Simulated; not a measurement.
# The cost of calculations on CGeSi

CGeSi has 3 atoms, and is taken here as neutral and with spin multiplicity 3, which need not be its ground state. A run at the CCSDT(Q)/cc-pVDZ level (59 basis functions) took 89 s, on 1 thread of an Arm Neoverse V1.

Neighbour distances: Ge–Si 2.39 Å, Ge–C 1.98 Å, Si–C 1.74 Å. Single points, computed with an electronic-structure code. Settings: cc-pVDZ (59 functions). Hardware for each run: 1 thread of an Arm Neoverse V1.

| Method | Energy (hartree) | Correlation energy (hartree) | Dipole (D) | Wall time | Notes |
| --- | --- | --- | --- | --- | --- |
| BLYP | −2404.46116 | – | – | 12 s | unrestricted |
| PBE | −2403.90258 | – | – | 10 s | unrestricted |
| r²SCAN | −2404.34583 | – | 1.51 | 12 s | unrestricted; also forces |
| HF | −2401.97902 | – | – | 6.0 s | unrestricted |
| B3LYP | −2404.46527 | – | – | 4.7 s | unrestricted |
| PBE0 | −2403.97353 | – | 1.53 | 6.0 s | unrestricted; also forces |
| ωB97M-V | −2404.25991 | – | 1.68 | 23 s | unrestricted; also forces |
| B2PLYP | −2403.82431 | – | – | 8.0 s | 20 frozen orbitals; unrestricted |
| RPA@PBE | −2402.39527 | −0.45908 | – | 15 s | 20 frozen orbitals; unrestricted |
| CCSD(T) | −2402.28197 | −0.31540 | – | 30 s | 20 frozen orbitals; restricted open-shell; also forces |
| CCSDT(Q) | −2402.28595 | −0.30693 | – | 89 s | 20 frozen orbitals; unrestricted |

No ratio to PBE is drawn for the higher levels, because of different settings or searches for a lower state. ⟨S²⟩ of the unrestricted determinant reaches 2.20, against 2.00 for a pure spin state. The T1 diagnostic reaches 0.095, so coupled cluster is less dependable here than usual.

The CCSDT(Q) run was launched with `dft run in.yaml --threads 1 --pin off --events-out ev --progress --plain --max-ram 2393MiB`.

Times are wall-clock times, each measured once on a shared host, where other jobs can slow it. The program was a development build of December 2026, and later builds may differ in speed. Unless noted, its times include a search for a lower state from other starts. The results hold for the settings shown, and need not be converged.
